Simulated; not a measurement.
How long does CCSD(T) take for C2H5BClN?

C2H5BClN has 10 atoms, and is taken here as neutral and with spin multiplicity 1. A run at the CCSD(T)/def2-TZVPP level (236 basis functions) needed 37 s, on 8 threads of an Intel Xeon Platinum 8488C (Sapphire Rapids).

Neighbour distances include: B–Cl 1.73 Å, C–N 1.42 to 1.48 Å, B–N 1.34 Å, B–C 1.55 Å. The geometry need not be a minimum. Single points, run with an electronic-structure code. Hardware for each run: 8 threads of an Intel Xeon Platinum 8488C (Sapphire Rapids).

Method     Basis                       Energy (hartree)  Correlation energy (hartree)  HOMO–LUMO gap (eV)  Wall time  Notes
LDA        def2-TZVPP (236 functions)  −616.16322        –                             –                   0.90 s
PBE-D4     def2-TZVPP (236 functions)  −618.71921        –                             –                   1.3 s
B97M-V     def2-TZVPP (236 functions)  −618.99930        –                             –                   3.4 s
r²SCAN-D4  def2-TZVPP (236 functions)  −618.98716        –                             –                   1.7 s
B3LYP-D4   def2-TZVPP (236 functions)  −619.14716        –                             –                   3.0 s
PBE0-D4    def2-TZVPP (236 functions)  −618.77400        –                             7.84                1.7 s
ωB97M-V    def2-TZVPP (236 functions)  −619.01823        –                             –                   3.4 s
PBE-QIDH   def2-TZVPP (236 functions)  −618.65851        –                             –                   3.0 s      9 frozen orbitals
MP2        def2-QZVPP (448 functions)  −618.27355        −0.88988                      –                   12 s       9 frozen orbitals
RPA@PBE    def2-TZVPP (236 functions)  −618.66812        −1.35379                      –                   2.6 s      9 frozen orbitals
CCSD(T)    def2-TZVPP (236 functions)  −618.27185        −0.90810                      –                   37 s       9 frozen orbitals

With matching settings and hardware, PBE-QIDH/def2-TZVPP took about 2.3 times as long as PBE-D4/def2-TZVPP, RPA@PBE/def2-TZVPP about 2.0 times and CCSD(T)/def2-TZVPP about 28 times. No ratio to PBE-D4/def2-TZVPP is drawn for B3LYP-D4/def2-TZVPP or MP2/def2-QZVPP, because of different settings or possibly different loads on the hosts.

The CCSD(T)/def2-TZVPP run was launched with:
    dft run in.yaml --threads 8 --pin off --events-out ev --progress --plain --max-ram 19148MiB

Times are wall-clock times, each measured once on a host shared with other jobs, which makes it rough. The program was a development build of December 2026, and later builds may differ in speed. Unless noted, its times include a search for a lower state from other starts. Results belong to these settings; their convergence is not shown here.
